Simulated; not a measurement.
Timings for CH4BNSi: PBE, CCSD(T) and more

CH4BNSi (SMILES BC#[Si]N) has 8 atoms, and is taken here as neutral and with spin multiplicity 1. A run at the CCSD(T)/def2-TZVPP level (191 basis functions) finished in 25 s, on 2 threads of an Intel Xeon 6975P-C (Granite Rapids). Every run below took under a minute.

Neighbour distances include: Si–N 1.70 Å, Si–C 1.74 Å, B–C 1.42 Å, N–H 1.01 Å. Single points, computed with an electronic-structure code. Settings: def2-TZVPP (191 functions). Hardware for each run: 2 threads of an Intel Xeon 6975P-C (Granite Rapids).

Method     Energy (hartree)  Correlation energy (hartree)  HOMO–LUMO gap (eV)  Wall time  Notes
PBE-D4     −409.26663        –                             –                   1.8 s
r²SCAN-D4  −409.47002        –                             –                   2.9 s
B3LYP-D4   −409.61007        –                             –                   2.5 s
PBE0-D4    −409.29600        –                             3.90                2.3 s
ωB97M-V    −409.49422        –                             –                   5.5 s
CCSD(T)    −408.85124        −0.62696                      –                   25 s       8 frozen orbitals

On like hardware and at like settings, r²SCAN-D4 took about 1.7 times as long as PBE-D4, ωB97M-V about 3.1 times and CCSD(T) about 14 times.

The CCSD(T) run was launched with:
    dft run in.yaml --threads 2 --pin off --events-out ev --progress --plain --max-ram 4352MiB

Each time is the wall time of a single run on a host shared with other jobs, which makes it rough. The program was a development build of December 2026, and later builds may differ in speed. Unless noted, its times include a search for a lower state from other starts. Results belong to these settings; their convergence is not shown here.
